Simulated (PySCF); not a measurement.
# What HF and B3LYP cost for YH2OCl3

YH2OCl3 has 7 atoms, and is taken here as neutral and with spin multiplicity 1. A run at the B3LYP level (109 basis functions) took 5.2 s in PySCF, on 2 threads of an Arm Neoverse V1, building on an earlier run. Every run below took under ten seconds.

Neighbour distances: Y–Cl 2.46 to 2.47 Å, Y–O 2.34 Å, O–H 0.97 Å. Single points with forces, computed with PySCF 2.14.0. Settings: Y def2-SVP with ECP28, Cl def2-SVP, O def2-SVP, H def2-SVP (109 functions); density fitting; started from an earlier run. Hardware for each run: 2 threads of an Arm Neoverse V1.

| Method | Energy (hartree) | HOMO–LUMO gap (eV) | Dipole (D) | Wall time |
| --- | --- | --- | --- | --- |
| HF | −1492.26327 | 12.66 | 5.87 | 2.8 s |
| B3LYP | −1495.22902 | 6.34 | 5.62 | 5.2 s |

No ratio is drawn from the two times, because of a start from an earlier run.

The B3LYP run was launched with `OMP_NUM_THREADS=2 python run.py`.

Each time is the wall time of a single run on a shared host, where other jobs can slow it. Results belong to these settings; their convergence is not shown here.
